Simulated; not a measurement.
Timings for ZnGa10O18: PBE, HSE06 and more

The system is a supercell of composition ZnGa10O18 with a charge of −4 per cell. A run at the HSE06 level (29 atoms, 1×1×1 shifted k mesh) finished in 12 s, on one NVIDIA H100 GPU and 2 threads of an AMD EPYC 7R13 (Zen 3). Every run below took under a minute.

Cell: 29 atoms, edges of 9.250, 5.877 and 6.416 Å, angles of 103.3°, 103.9° and 90°, 11.34 Å³ per atom. Single points with forces, computed with an electronic-structure code. Settings: no spin polarisation. Each one ran with one NVIDIA H100 GPU and 2 threads of an AMD EPYC 7R13 (Zen 3).

Method  Basis                         k mesh         Gap (eV)  Largest force (eV/Å)  Wall time
LDA     PAW (an earlier set), 420 eV  1×1×1 shifted  3.50      0.659                 11 s
PBE     PAW (an earlier set), 420 eV  2×2×2 shifted  2.93      0.046                 4.7 s
r²SCAN  PAW (an earlier set), 500 eV  1×1×1 shifted  4.18      0.488                 8.6 s
HSE06   PAW (an earlier set), 420 eV  1×1×1 shifted  5.43      0.616                 12 s

No ratio to PBE is drawn for r²SCAN or HSE06, since the runs differ in settings. From LDA to HSE06 the gap goes from 3.50 to 5.43 eV. At one k point in this cell, the results of HSE06 may be off.

Each time is the wall time of a single run on a host shared with other jobs, which makes it rough. Other jobs may have used the GPU too. The times of the program are those of a development build of December 2026. Gaps lie between the cell's highest filled and lowest empty level on the k mesh. The 1×1×1 mesh is coarse, and a denser one would cost more. Results belong to these settings; their convergence is not shown here.
